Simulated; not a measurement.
Timings for C5H7BrSi: HF and r²SCAN

C5H7BrSi (SMILES [SiH3]C1=CCC(Br)=C1) has 14 atoms, and is taken here as neutral and with spin multiplicity 1. A run at the r²SCAN-D4/def2-SVP level (155 basis functions) took 1.9 s, on 2 threads of an AMD EPYC 9R45 (Zen 5). Every run below took under ten seconds.

Neighbour distances include: C–Br 1.89 Å, Si–C 1.88 Å, C–C 1.34 to 1.49 Å, Si–H 1.46 to 1.47 Å. Single points, run with an electronic-structure code. Each one ran with 2 threads of an AMD EPYC 9R45 (Zen 5).

Method     Basis                     Energy (hartree)  HOMO–LUMO gap (eV)  Wall time  Notes
r²SCAN-D4  def2-SVP (155 functions)  −3057.65675       3.74                1.9 s      no search from other starts
HF         STO-3G (59 functions)     −3021.33832       –                   0.30 s

No cost ratio is given, since the runs differ in settings.

The r²SCAN-D4/def2-SVP run was launched with:
    dft run input.yaml --threads 2 --pin off --max-ram 5220MiB --events-out events.jsonl --progress --plain --runs-dir runs

Times are wall-clock times, each measured once on a host shared with other jobs, which makes it rough. The program was a development build of December 2026, and later builds may differ in speed. Unless noted, its times include a search for a lower state from other starts. The results hold for the settings shown, and need not be converged.
